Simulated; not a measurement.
# CH3ClSi2 at 2 levels of theory: results, times and hardware

CH3ClSi2 (SMILES C[Si](=[Si])Cl) has 7 atoms, and is taken here as neutral and with spin multiplicity 3, which need not be its ground state. A run at the r²SCAN-D4/def2-SVP level (83 basis functions) needed 2.8 s, on 2 threads of an Arm Neoverse V2.

Neighbour distances: Si–Cl 2.15 Å, Si–Si 2.20 Å, Si–C 1.92 Å, C–H 1.09 Å. Single points, run with an electronic-structure code. Settings: unrestricted. Hardware for each run: 2 threads of an Arm Neoverse V2.

| Method | Basis | Energy (hartree) | Wall time | Notes |
| --- | --- | --- | --- | --- |
| r²SCAN-D4 | def2-SVP (83 functions) | −1078.59042 | 2.8 s | no search from other starts |
| HF | STO-3G (35 functions) | −1064.88329 | 0.42 s |  |

No cost ratio is given, since the runs differ in settings.

The r²SCAN-D4/def2-SVP run was launched with `dft run input.yaml --threads 2 --pin off --max-ram 4350MiB --events-out events.jsonl --progress --plain --runs-dir runs`.

Each time is the wall time of a single run on a shared host, where other jobs can slow it. The times of the program are those of a development build of December 2026. Unless noted, its times include a search for a lower state from other starts. The results hold for the settings shown, and need not be converged.
